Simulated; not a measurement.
# The cost of calculations on AlSi2H9O2

AlSi2H9O2 has 14 atoms, and is taken here as neutral and with spin multiplicity 1. A geometry optimisation at the PBE0-D4/def2-SVP level (127 basis functions) finished in 35 s, on 4 threads of an Arm Neoverse V2. Every run below took under five minutes.

Neighbour distances at the start include: Si–O 1.65 to 1.67 Å, Al–O 1.74 Å, Si–H 1.47 to 1.53 Å, Al–H 1.58 to 1.59 Å. No bond of normal length joins Si2H6O and AlH3O, which come within 1.87 Å. Geometry optimisation, run with an electronic-structure code. Settings: def2-SVP (127 functions). PBE0-D4 took 35 s on 4 threads of an Arm Neoverse V2. Result: energy −976.46696 hartree, dipole 1.68 D.

Neighbour distances at the start include: Si–O 1.65 to 1.67 Å, Al–O 1.71 Å, Si–H 1.46 to 1.48 Å, Al–H 1.57 to 1.58 Å. No bond of normal length joins Si2H6O and AlH3O, which come within 2.21 Å. Geometry optimisation, run with an electronic-structure code. Settings: 6-31G* (105 functions). BHLYP took 1.9 min on 2 threads of an Intel Xeon Platinum 8259CL (Cascade Lake). Result: energy −977.23737 hartree, dipole 2.10 D.

The PBE0-D4/def2-SVP run was launched with `dft run input.yaml --threads 4 --pin off --max-ram 5120MiB --backend cpu --events-out ev --progress --plain --runs-dir out`.

Each time is the wall time of a single run on a host shared with other jobs, which makes it rough. The times of the program are those of a development build of December 2026. Unless noted, its times include a search for a lower state from other starts. The results hold for the settings shown, and need not be converged.
